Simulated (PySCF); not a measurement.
# What ωB97X-D and PBE0 cost for C5H11FOSi2

C5H11FOSi2 (SMILES CC#C[SiH](OCC)[SiH2]F) has 20 atoms, and is taken here as neutral and with spin multiplicity 1. A run at the PBE0/def2-SVP level (189 basis functions) needed 17 s in PySCF, on 1 thread of an Arm Neoverse V1.

Neighbour distances include: Si–Si 2.30 Å, Si–F 1.62 Å, Si–O 1.63 Å, Si–C 1.86 Å. NMR calculation, run with PySCF 2.14.0 (with in-house routines). Settings: 6-31G* (156 functions); density fitting. ωB97X-D took 36 s on 1 thread of an Arm Neoverse V1. Result: mean C shielding 144.6 ppm, mean H shielding 29.40 ppm, HOMO–LUMO gap 9.99 eV.

The geometry is the same as above. Single point, computed with PySCF 2.14.0 (with in-house routines). Settings: def2-SVP (189 functions); density fitting. PBE0 took 17 s on 1 thread of an Arm Neoverse V1. Result: energy −950.10604 hartree, HOMO–LUMO gap 6.45 eV, dipole 3.02 D.

Each time is the wall time of a single run on a host shared with other jobs, which makes it rough. Results belong to these settings; their convergence is not shown here.
